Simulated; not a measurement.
# How long does CCSD(T) take for GeSi2HF?

GeSi2HF (SMILES F[Si]1=[Ge]=[SiH]1) has 5 atoms, and is taken here as neutral and with spin multiplicity 1. A run at the CCSD(T)/def2-TZVP level (159 basis functions) finished in 21 s, on 2 threads of an Intel Xeon Platinum 8375C (Ice Lake). Every run below took under a minute.

Neighbour distances: Ge–Si 2.35 to 2.41 Å, Si–Si 2.13 Å, Si–F 1.62 Å, Si–H 1.50 Å. Single points, run with an electronic-structure code. Hardware for each run: 2 threads of an Intel Xeon Platinum 8375C (Ice Lake).
- PBE0 (def2-TZVPD, 189 functions; also forces): 5.7 s; energy −2755.89985 hartree, HOMO–LUMO gap 3.97 eV, dipole 1.42 D
- CCSD(T) (def2-TZVP, 159 functions; 20 frozen orbitals): 21 s; energy −2754.04330 hartree, correlation energy −0.74771 hartree

No ratio is drawn from the two times, since the runs differ in settings.

Another geometry was used too. Neighbour distances: Ge–Si 2.33 to 2.39 Å, Si–Si 2.24 Å, Si–F 1.66 Å, Si–H 1.48 Å. Single point, computed with an electronic-structure code. Settings: def2-SVP (87 functions); no search from other starts. r²SCAN-D4 took 1.1 s on 2 threads of an Intel Xeon Platinum 8375C (Ice Lake). Result: energy −2755.79502 hartree, HOMO–LUMO gap 1.94 eV.

The CCSD(T)/def2-TZVP run was launched with `dft run input.yaml --threads 2 --pin off --max-ram 4350MiB --events-out events.jsonl --progress --plain --runs-dir runs`.

Times are wall-clock times, each measured once on a host shared with other jobs, which makes it rough. The program was a development build of December 2026, and later builds may differ in speed. Unless noted, its times include a search for a lower state from other starts. The results hold for the settings shown, and need not be converged.
